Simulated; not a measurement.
# How long does r²SCAN take for CH8AlNO3?

CH8AlNO3 (SMILES [NH3+][AlH-]([OH])[O]CO) has 14 atoms, and is taken here as neutral and with spin multiplicity 1. A run at the r²SCAN-D4/def2-SVP level (128 basis functions) needed 2.7 s, on 2 threads of an Arm Neoverse V1. Every run below took under ten seconds.

Neighbour distances include: Al–O 1.65 to 1.68 Å, Al–N 2.10 Å, C–O 1.37 to 1.40 Å, Al–H 1.52 Å. Single points, computed with an electronic-structure code. Each one ran with 2 threads of an Arm Neoverse V1.
- r²SCAN-D4 (def2-SVP, 128 functions; no search from other starts): 2.7 s; energy −565.37821 hartree, HOMO–LUMO gap 6.22 eV
- HF (STO-3G, 42 functions): 0.22 s; energy −556.38196 hartree

No ratio is drawn from the two times, since the runs differ in settings.

The r²SCAN-D4/def2-SVP run was launched with `dft run input.yaml --threads 2 --pin off --max-ram 6090MiB --events-out events.jsonl --progress --plain --runs-dir runs`.

Times are wall-clock times, each measured once on a host shared with other jobs, which makes it rough. The times of the program are those of a development build of December 2026. Unless noted, its times include a search for a lower state from other starts. Results belong to these settings; their convergence is not shown here.
